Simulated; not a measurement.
# The cost of calculations on Zr2H8O8

Zr2H8O8 has 18 atoms, and is taken here as neutral and with spin multiplicity 1. A run at the CCSD(T)/def2-TZVPP level took 65 s, on one NVIDIA H100 GPU and 4 threads of an AMD EPYC 7R13 (Zen 3).

Neighbour distances: Zr–Zr 3.45 Å, Zr–O 1.92 to 2.30 Å, Zr–H 2.27 Å, O–H 0.95 to 1.18 Å. The geometry comes from a search for a transition state. Single points, computed with an electronic-structure code. Settings: def2-TZVPP; core potential. Each one ran with one NVIDIA H100 GPU and 4 threads of an AMD EPYC 7R13 (Zen 3).

| Method | Energy (hartree) | Dipole (D) | Wall time | Notes |
| --- | --- | --- | --- | --- |
| PBE-D4 | −700.97819 | 1.55 | 6.7 s | also forces |
| r²SCAN-D4 | −701.33843 | 1.60 | 7.7 s | also forces |
| B3LYP-D4 | −701.63057 | 1.63 | 7.1 s | also forces |
| PBE0-D4 | −700.90512 | 1.65 | 8.8 s | also forces |
| ωB97M-V | −701.22680 | 1.70 | 9.0 s | also forces |
| B2PLYP | −701.02593 | – | 6.6 s |  |
| MP2 | −700.13996 | – | 5.4 s |  |
| CCSD(T) | −700.23779 | – | 65 s |  |

No ratio to PBE-D4 is drawn for the higher levels, because of different settings or a GPU on a shared host.

Each time is the wall time of a single run on a shared host, where other jobs can slow it. Other jobs may have used the GPU too. The times of the program are those of a development build of December 2026. Unless noted, its times include a search for a lower state from other starts. The results hold for the settings shown, and need not be converged.
